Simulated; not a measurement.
# What HF and r²SCAN cost for C3H2AlF

C3H2AlF (SMILES [F][Al+][C-]1C=C1) has 7 atoms, and is taken here as neutral and with spin multiplicity 1. A run at the r²SCAN-D4/def2-SVP level (84 basis functions) took 5.1 s, on 1 thread of an AMD EPYC (Zen 3). Every run below took under ten seconds.

Neighbour distances: Al–F 1.67 Å, Al–C 1.99 Å, C–C 1.31 to 1.49 Å, C–H 1.06 Å. Single points, run with an electronic-structure code. Each run used 1 thread of an AMD EPYC (Zen 3).

| Method | Basis | Energy (hartree) | Wall time | Notes |
| --- | --- | --- | --- | --- |
| r²SCAN-D4 | def2-SVP (84 functions) | −457.28330 | 5.1 s | no search from other starts |
| HF | STO-3G (31 functions) | −450.18963 | 0.84 s |  |

No cost ratio is given, since the runs differ in settings.

The r²SCAN-D4/def2-SVP run was launched with `dft run input.yaml --threads 1 --pin off --max-ram 2610MiB --events-out events.jsonl --progress --plain --runs-dir runs`.

Times are wall-clock times, each measured once on a shared host, where other jobs can slow it. The program was a development build of December 2026, and later builds may differ in speed. Unless noted, its times include a search for a lower state from other starts. Results belong to these settings; their convergence is not shown here.
